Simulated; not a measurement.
How long does r²SCAN take for Li5SiP3?

The system is a crystal of composition Li5SiP3. A run at the r²SCAN level (18 atoms, 5×5×4 k mesh) needed 68 s, on 1 thread of an Intel Xeon 6975P-C (Granite Rapids). Every run below took under five minutes.

Cell: 18 atoms, space group Cc, edges of 7.034, 7.034 and 8.603 Å, angles of 107.6°, 107.6° and 49.7°, 16.99 Å³ per atom. Single points with forces, stress, populations and field gradients, run with an electronic-structure code. Settings: a 5×5×4 k mesh; no spin polarisation. Each one ran with 1 thread of an Intel Xeon 6975P-C (Granite Rapids).

Method  Basis        Gap (eV)  Pressure (GPa)  Largest force (eV/Å)  Wall time  Notes
PBE     PAW, 420 eV  1.38      0.8             0.286                 33 s
r²SCAN  PAW, 500 eV  1.61      0.3             0.047                 68 s       also fields on a grid

No ratio is drawn from the two times, since the runs differ in settings.

The r²SCAN run was launched with:
    dft run input.yaml --threads 1 --pin off --max-ram 2560MiB --backend cpu --events-out ev --progress --plain --runs-dir out

Times are wall-clock times, each measured once on a shared host, where other jobs can slow it. The program was a development build of December 2026, and later builds may differ in speed. Gaps are read on the k mesh, which can miss the band edges. The results hold for the settings shown, and need not be converged.
